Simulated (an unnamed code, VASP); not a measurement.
# The cost of calculations on Ga15AlN15

The system is a supercell of composition Ga15AlN15. A run at the HSE06 level (31 atoms, 1×1×1 shifted k mesh) took 40 s in the unnamed code, on 8 threads of an Intel Xeon 6975P-C (Granite Rapids).

Cell: 31 atoms, edges of 6.437, 6.437 and 10.487 Å, angles of 90°, 90° and 120°, 12.14 Å³ per atom. Single points with forces, run with the unnamed code. Settings: spin-polarised; total moment held. Each one ran with 8 threads of an Intel Xeon 6975P-C (Granite Rapids).

| Method | Basis | k mesh | Gap (eV) | Largest force (eV/Å) | Net moment (μB) | Wall time |
| --- | --- | --- | --- | --- | --- | --- |
| LDA | PAW (an earlier set), 420 eV | 1×1×1 shifted | 0.40 | 0.387 | 1.00 | 2.0 s |
| PBE | PAW (an earlier set), 420 eV | 2×2×2 shifted | none | 0.912 | 1.00 | 6.2 s |
| r²SCAN | PAW (an earlier set), 500 eV | 1×1×1 shifted | 1.11 | 0.249 | 1.00 | 4.7 s |
| HSE06 | PAW (an earlier set), 420 eV | 1×1×1 shifted | 1.60 | 0.327 | 1.00 | 40 s |

No ratio to PBE is drawn for r²SCAN or HSE06, since the runs differ in settings. From LDA to HSE06 the gap goes from 0.40 to 1.60 eV. At one k point in this cell, the results of HSE06 may be off.

Cell: 31 atoms, edges of 6.437, 6.437 and 10.487 Å, angles of 90°, 90° and 120°, 12.14 Å³ per atom. Its atoms' positions may differ from those above. Single points with forces, stress and populations, computed with VASP 6.6.1. Settings: a 1×1×1 k mesh; spin-polarised; total moment held.

| Method | Basis | Pressure (GPa) | Largest force (eV/Å) | Net moment (μB) | Hardware | Notes |
| --- | --- | --- | --- | --- | --- | --- |
| PBE | PAW (Al, Ga_d, N), 520 eV | 2.0 | 0.030 | 1.00 | 1 MPI rank, Intel Xeon |  |
| r²SCANh | PAW (Al, Ga_d, N), 580 eV | −4.7 | 0.222 | 1.00 | 1 × NVIDIA H100 + 4 MPI ranks, AMD EPYC 7R13 (Zen 3) | PRECFOCK = Fast |

The HSE06 run was launched with `dft run input.yaml --threads 8 --pin off --max-ram 18841MiB --backend cpu --events-out ev --progress --plain --runs-dir out`.

Each time is the wall time of a single run on a shared host, where other jobs can slow it. The times of the unnamed code are those of a development build of December 2026. With spin, its times can include a search for a lower state. Gaps lie between the cell's highest filled and lowest empty level on the k mesh. The 1×1×1 and 2×2×2 meshes are coarse, and a denser one would cost more. The results hold for the settings shown, and need not be converged.
